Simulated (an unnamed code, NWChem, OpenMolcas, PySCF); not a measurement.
# The cost of calculations on C2H2O

C2H2O has 5 atoms, and is taken here with a charge of +1 and with spin multiplicity 2. A run at the CCSD(T)/cc-pVTZ level (118 basis functions) took 2.0 min in the unnamed code, on 1 thread of an Arm Neoverse V1.

Neighbour distances: C–O 1.30 Å, C–C 1.20 Å, O–H 0.96 Å, C–H 1.06 Å. Single points, computed with the unnamed code. Settings: unrestricted.

| Method | Basis | Energy (hartree) | Correlation energy (hartree) | Wall time | Hardware | Notes |
| --- | --- | --- | --- | --- | --- | --- |
| PBE | STO-3G (17 functions) | −150.04215 | – | 1.1 s | 1 thread, AMD EPYC 9R14 (Zen 4) |  |
| SVWN5 | STO-3G (17 functions) | −148.95088 | – | 0.83 s | 1 thread, AMD EPYC 9R14 (Zen 4) |  |
| r²SCAN | STO-3G (17 functions) | −150.15242 | – | 2.6 s | 1 thread, AMD EPYC 9R14 (Zen 4) |  |
| HF | STO-3G (17 functions) | −149.42164 | – | 0.18 s | 1 thread, AMD EPYC 9R14 (Zen 4) |  |
| B3LYP | STO-3G (17 functions) | −150.20698 | – | 1.1 s | 1 thread, AMD EPYC 9R14 (Zen 4) |  |
| PBE0 | STO-3G (17 functions) | −150.06005 | – | 1.1 s | 1 thread, AMD EPYC 9R14 (Zen 4) |  |
| ωB97M-V | STO-3G (17 functions) | −150.21107 | – | 10 s | 1 thread, AMD EPYC 9R14 (Zen 4) |  |
| B2PLYP | STO-3G (17 functions) | −150.00625 | – | 1.4 s | 1 thread, AMD EPYC 9R14 (Zen 4) | 3 frozen orbitals |
| MP2 | STO-3G (17 functions) | −149.57638 | −0.15474 | 0.18 s | 1 thread, AMD EPYC 9R14 (Zen 4) | 3 frozen orbitals |
| RPA@PBE | STO-3G (17 functions) | −149.70632 | −0.30074 | 1.5 s | 1 thread, AMD EPYC 9R14 (Zen 4) | 3 frozen orbitals |
| CCSD(T) | STO-3G (17 functions) | −149.62027 | −0.19862 | 0.30 s | 1 thread, AMD EPYC 9R14 (Zen 4) | 3 frozen orbitals |
| CCSD(T) | cc-pVTZ (118 functions) | −151.93262 | −0.53133 | 2.0 min | 1 thread, Arm Neoverse V1 | 3 frozen orbitals |
| CCSDT | STO-3G (17 functions) | −149.62140 | −0.19976 | 1.2 s | 1 thread, AMD EPYC 9R14 (Zen 4) | 3 frozen orbitals |
| CCSDT(Q) | STO-3G (17 functions) | −149.62212 | −0.20048 | 1.6 s | 1 thread, AMD EPYC 9R14 (Zen 4) | 3 frozen orbitals |
| CCSDTQ | STO-3G (17 functions) | −149.62220 | −0.20056 | 62 s | 1 thread, AMD EPYC 9R14 (Zen 4) | 3 frozen orbitals |
| full CI | STO-3G (17 functions) | −149.62224 | – | 1.7 min | 1 thread, AMD EPYC 9R14 (Zen 4) | 3 frozen orbitals |

No ratio to PBE/STO-3G is drawn for the higher levels, because of different hardware or settings or searches for a lower state. CCSDTQ/STO-3G lies 1.93 millihartree below CCSD(T)/STO-3G.

The geometry is the same as above. Single points, run with PySCF 2.14.0. Settings: unrestricted. Hardware for each run: 1 thread of an Arm Neoverse V1.

| Method | Basis | Energy (hartree) | Correlation energy (hartree) | Notes |
| --- | --- | --- | --- | --- |
| PBE | cc-pVTZ (118 functions) | −152.05988 | – |  |
| r²SCAN | cc-pVTZ (118 functions) | −152.15349 | – |  |
| B3LYP | cc-pVTZ (118 functions) | −152.23783 | – |  |
| B2PLYP | cc-pVTZ (118 functions) | −152.11882 | – | 3 frozen orbitals |
| MP2 | def2-TZVP (105 functions) | −151.88688 | −0.48137 | 3 frozen orbitals |

The geometry is the same as above. Single points, computed with OpenMolcas 26.06. Settings: cc-pVTZ (118 functions); unrestricted. Each run used 1 thread of an Arm Neoverse V1.

| Method | Energy (hartree) |
| --- | --- |
| PBE | −152.05988 |
| r²SCAN | −152.15349 |
| HF | −151.40130 |
| B3LYP | −152.23783 |

The geometry is the same as above. Single points, computed with NWChem 7.3.0. Settings: cc-pVTZ (118 functions); unrestricted. Each run used 1 thread of an Intel Xeon 6975P-C (Granite Rapids).

| Method | Energy (hartree) | Correlation energy (hartree) | Notes |
| --- | --- | --- | --- |
| PBE | −152.05988 | – |  |
| r²SCAN | −152.15349 | – |  |
| HF | −151.40130 | – |  |
| PBE0 | −152.05827 | – |  |
| MP2 | −151.89026 | −0.48896 | 3 frozen orbitals |

The CCSD(T)/cc-pVTZ run was launched with `dft run in.yaml --threads 1 --pin off --max-ram 3480MiB --events-out events.jsonl --progress --plain --runs-dir runs`.

Each time is the wall time of a single run on a host shared with other jobs, which makes it rough. The unnamed code was a development build of December 2026, and later builds may differ in speed. Unless noted, its times include a search for a lower state from other starts. The results hold for the settings shown, and need not be converged.
